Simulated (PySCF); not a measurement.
# C6H12BNO at 2 levels of theory: results, times and hardware

C6H12BNO (SMILES CB(CC#N)OC(C)C) has 21 atoms, and is taken here as neutral and with spin multiplicity 1. An NMR calculation at the B3LYP/pcSseg-1 level (213 basis functions) finished in 32 s in PySCF, on 1 thread of an Arm Neoverse V2.

Neighbour distances include: C–O 1.42 Å, B–O 1.32 Å, C–N 1.15 Å, C–C 1.43 to 1.53 Å. NMR calculations, computed with PySCF 2.14.0 (with in-house routines). Settings: pcSseg-1 (213 functions); density fitting. Hardware for each run: 1 thread of an Arm Neoverse V2.
- B3LYP: 32 s; mean C shielding 137.2 ppm, mean H shielding 30.26 ppm, HOMO–LUMO gap 7.64 eV
- PBE0: 33 s; mean C shielding 142.4 ppm, mean H shielding 30.14 ppm, HOMO–LUMO gap 8.08 eV

Each time is the wall time of a single run on a host shared with other jobs, which makes it rough. Results belong to these settings; their convergence is not shown here.
